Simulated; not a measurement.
# What PBE and CCSD(T) cost for CH3F3STi

CH3F3STi (SMILES C[S][Ti]([F])([F])[F]) has 9 atoms, and is taken here as neutral and with spin multiplicity 1. A run at the CCSD(T)/def2-TZVPP level (272 basis functions) needed 5.6 min, on 4 threads of an AMD EPYC 9R14 (Zen 4).

Neighbour distances: Ti–S 2.25 Å, Ti–F 1.74 to 1.75 Å, C–S 1.82 Å, C–H 1.09 Å. Single points, computed with an electronic-structure code. Hardware for each run: 4 threads of an AMD EPYC 9R14 (Zen 4).

| Method | Basis | Energy (hartree) | Correlation energy (hartree) | HOMO–LUMO gap (eV) | Dipole (D) | Wall time | Notes |
| --- | --- | --- | --- | --- | --- | --- | --- |
| LDA | def2-TZVPP (272 functions) | −1581.88130 | – | 2.63 | – | 1.4 s |  |
| revPBE-D4 | def2-TZVPP (272 functions) | −1587.28547 | – | 2.79 | – | 1.9 s |  |
| B97M-V | def2-TZVPP (272 functions) | −1587.11890 | – | 3.16 | – | 8.0 s |  |
| r²SCAN-D4 | def2-TZVPP (272 functions) | −1587.35148 | – | 3.08 | 2.13 | 4.7 s | also forces |
| HF | def2-mTZVP (140 functions) | −1584.22803 | – | – | 2.17 | 0.65 s | density fitting; also forces |
| BHLYP-D4 | def2-TZVPP (272 functions) | −1587.35259 | – | 7.13 | – | 3.4 s |  |
| HSE06-D4 | def2-TZVPP (272 functions) | −1586.83117 | – | 4.14 | – | 3.5 s |  |
| PBE0-D4 | def2-TZVPP (272 functions) | −1586.86130 | – | 4.92 | – | 3.3 s |  |
| B2PLYP | def2-TZVPP (272 functions) | −1587.05342 | – | – | – | 6.0 s | 14 frozen orbitals |
| MP2 | def2-QZVPP (481 functions) | −1585.98625 | −1.67222 | – | – | 18 s | 14 frozen orbitals |
| RPA@PBE | def2-TZVPP (272 functions) | −1586.51344 | −2.38402 | – | – | 5.5 s | 14 frozen orbitals |
| CCSD(T) | def2-TZVPP (272 functions) | −1585.89664 | −1.62476 | – | – | 5.6 min | 14 frozen orbitals |

At the same numerical settings on the same kind of machine, B2PLYP/def2-TZVPP took about 4.5 times as long as LDA/def2-TZVPP, RPA@PBE/def2-TZVPP about 4.1 times and CCSD(T)/def2-TZVPP about 250 times. No ratio to LDA/def2-TZVPP is drawn for r²SCAN-D4/def2-TZVPP or MP2/def2-QZVPP, since the runs differ in settings.

Another geometry was used too. Neighbour distances: Ti–S 2.25 Å, Ti–F 1.73 to 1.74 Å, C–S 1.83 Å, C–H 1.10 Å. Single points, computed with an electronic-structure code. Settings: no search from other starts; started from an earlier run.

| Method | Basis | Energy (hartree) | Correlation energy (hartree) | HOMO–LUMO gap (eV) | Dipole (D) | Wall time | Hardware | Notes |
| --- | --- | --- | --- | --- | --- | --- | --- | --- |
| PBE-D4 | def2-TZVP (224 functions) | −1586.82848 | – | 2.81 | 1.93 | 4.1 s | 2 threads, AMD EPYC 7R13 (Zen 3) | also forces |
| PBE0-D4 | def2-TZVPD (278 functions) | −1586.85921 | – | 4.98 | – | 1.5 s | 1 × NVIDIA H100 + 2 threads, AMD EPYC 7R13 (Zen 3) |  |
| CCSD(T) | def2-SVP (120 functions) | −1584.79324 | −1.21878 | – | – | 1.5 s | 1 × NVIDIA H100 + 2 threads, AMD EPYC 7R13 (Zen 3) | 14 frozen orbitals |

No ratio to PBE-D4/def2-TZVP is drawn for PBE0-D4/def2-TZVPD or CCSD(T)/def2-SVP, since the runs differ in hardware and settings.

The CCSD(T)/def2-TZVPP run was launched with `dft run in.yaml --threads 4 --pin off --events-out ev --progress --plain --max-ram 11315MiB`.

Each time is the wall time of a single run on a shared host, where other jobs can slow it. Other jobs may have used the GPU too. The times of the program are those of a development build of December 2026. Unless noted, its times include a search for a lower state from other starts. The results hold for the settings shown, and need not be converged.
